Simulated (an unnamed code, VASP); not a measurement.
# Timings for NbBS4: r²SCAN

The system is a crystal of composition NbBS4. A relaxation of cell and atoms at the r²SCAN+rVV10 level (6 atoms, 6×6×6 k mesh) took 16 min in VASP, with 1 MPI rank on an Intel Xeon Platinum 8488C (Sapphire Rapids).

Starting cell: 6 atoms, space group F-43m, edges of 4.995 Å, angles of 60°, 14.69 Å³ per atom. Relaxation of cell and atoms, run with VASP 6.6.1. Settings: plane waves to 600 eV with PAW (B, Nb_sv, S); a 6×6×6 k mesh; no spin polarisation. r²SCAN+rVV10 took 16 min with 1 MPI rank on an Intel Xeon Platinum 8488C (Sapphire Rapids). Result: relaxed volume 15.08 Å³/atom, no gap.

The time of r²SCAN+rVV10 includes a first step with PBE, which took 35 s.

Starting cell: 6 atoms, space group F-43m, edges of 5.876 Å, angles of 60°, 23.91 Å³ per atom. Relaxation of cell and atoms, run with the unnamed code. Further output: fields on a grid. Settings: plane waves to 420 eV with PAW; a 4×4×4 k mesh; no spin polarisation; PBEsol on 2 threads of an Intel Xeon at 2.5 GHz (Skylake/Cascade Lake). Result: relaxed volume 14.69 Å³/atom, no gap.

Each step of the r²SCAN+rVV10 run was launched with `mpirun -np 1 vasp_std > vasp.out`.

Times are wall-clock times, each measured once on a shared host, where other jobs can slow it. The unnamed code was a development build of December 2026. Results belong to these settings; their convergence is not shown here.
